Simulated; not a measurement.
# Timings for C4H4ClF3: r²SCAN, CCSD(T) and more

C4H4ClF3 (SMILES CC(=CCl)C(F)(F)F) has 12 atoms, and is taken here as neutral and with spin multiplicity 1. A run at the CCSD(T)/def2-SVP level (136 basis functions) needed 28 s, on 4 threads of an Arm Neoverse V1. Every run below took under a minute.

Neighbour distances: C–Cl 1.71 Å, C–F 1.32 to 1.34 Å, C–C 1.34 to 1.51 Å, C–H 1.09 to 1.10 Å. Single points, run with an electronic-structure code. Each run used 4 threads of an Arm Neoverse V1.

| Method | Basis | Energy (hartree) | Correlation energy (hartree) | Wall time | Notes |
| --- | --- | --- | --- | --- | --- |
| MP2 | def2-TZVPP (315 functions) | −913.38531 | −1.57897 | 8.7 s | 12 frozen orbitals |
| CCSD(T) | def2-SVP (136 functions) | −912.40241 | −1.30006 | 28 s | 12 frozen orbitals |

No cost ratio is given, since the runs differ in settings.

Another geometry was used too. Neighbour distances: C–Cl 1.71 Å, C–F 1.33 to 1.35 Å, C–C 1.33 to 1.51 Å, C–H 1.08 to 1.09 Å. Single point, run with an electronic-structure code. Settings: def2-SVP (136 functions); no search from other starts. r²SCAN-D4 took 1.9 s on 4 threads of an Arm Neoverse V1. Result: energy −913.81939 hartree.

The CCSD(T)/def2-SVP run was launched with `dft run input.yaml --threads 4 --pin off --max-ram 7830MiB --events-out events.jsonl --progress --plain --runs-dir runs`.

Each time is the wall time of a single run on a shared host, where other jobs can slow it. The program was a development build of December 2026, and later builds may differ in speed. Unless noted, its times include a search for a lower state from other starts. Results belong to these settings; their convergence is not shown here.
